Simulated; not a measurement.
# What PBE and CCSD(T) cost for Al2F2

Al2F2 has 4 atoms, and is taken here as neutral and with spin multiplicity 5, which need not be its ground state. A run at the CCSD(T)/def2-TZVPP level (146 basis functions) finished in 30 s, on 4 threads of an Arm Neoverse V1, building on an earlier run. Every run below took under a minute.

Neighbour distances: Al–Al 2.77 Å, Al–F 1.65 to 1.87 Å. Single points, computed with an electronic-structure code. Settings: unrestricted; no search from other starts; started from an earlier run. Each run used 4 threads of an Arm Neoverse V1.

| Method | Basis | Energy (hartree) | Correlation energy (hartree) | Wall time | Notes |
| --- | --- | --- | --- | --- | --- |
| LDA | def2-TZVP (136 functions) | −681.24035 | – | 0.75 s |  |
| PBE-D4 | def2-TZVP (136 functions) | −684.15159 | – | 1.4 s |  |
| B97M-V | def2-TZVP (136 functions) | −684.39921 | – | 6.5 s |  |
| r²SCAN-D4 | def2-TZVP (136 functions) | −684.48648 | – | 3.3 s |  |
| HF | def2-TZVP (136 functions) | −682.83389 | – | 0.80 s |  |
| PBE0-D4 | def2-TZVP (136 functions) | −684.19231 | – | 1.6 s |  |
| ωB97M-V | def2-TZVP (136 functions) | −684.50584 | – | 5.5 s |  |
| B2PLYP | def2-TZVP (136 functions) | −684.26458 | – | 2.8 s | 12 frozen orbitals |
| MP2 | def2-TZVP (136 functions) | −683.40861 | −0.57472 | 1.1 s | 12 frozen orbitals |
| RPA@PBE | def2-TZVP (136 functions) | −683.69671 | −0.92187 | 2.1 s | 12 frozen orbitals |
| CCSD(T) | def2-TZVPP (146 functions) | −683.43431 | −0.60012 | 30 s | 12 frozen orbitals |

No ratio to PBE-D4/def2-TZVP is drawn for the higher levels, because of different settings or a start from an earlier run.

The CCSD(T)/def2-TZVPP run was launched with `dft run in.yaml --threads 4 --pin off --events-out ev --progress --plain --max-ram 3916MiB`.

Each time is the wall time of a single run on a host shared with other jobs, which makes it rough. The program was a development build of December 2026, and later builds may differ in speed. Results belong to these settings; their convergence is not shown here.
